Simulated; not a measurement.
# Si3HF: results and run times by method

Si3HF (SMILES F[SiH]=[Si]=[Si]) has 5 atoms, and is taken here as neutral and with spin multiplicity 3, which need not be its ground state. A run at the r²SCAN-D4/def2-SVP level (73 basis functions) needed 7.2 s, on 1 thread of an Arm Neoverse V1.

Neighbour distances: Si–Si 2.17 to 2.23 Å, Si–F 1.67 Å, Si–H 1.48 Å. Single points, computed with an electronic-structure code. Settings: unrestricted. Each run used 1 thread of an Arm Neoverse V1.

| Method | Basis | Energy (hartree) | Wall time | Notes |
| --- | --- | --- | --- | --- |
| r²SCAN-D4 | def2-SVP (73 functions) | −968.34110 | 7.2 s | no search from other starts |
| HF | STO-3G (33 functions) | −955.21568 | 1.7 s |  |

No ratio is drawn from the two times, since the runs differ in settings. ⟨S²⟩ of the unrestricted determinant reaches 2.78, against 2.00 for a pure spin state.

The r²SCAN-D4/def2-SVP run was launched with `dft run input.yaml --threads 1 --pin off --max-ram 2610MiB --events-out events.jsonl --progress --plain --runs-dir runs`.

Each time is the wall time of a single run on a shared host, where other jobs can slow it. The times of the program are those of a development build of December 2026. Unless noted, its times include a search for a lower state from other starts. Results belong to these settings; their convergence is not shown here.
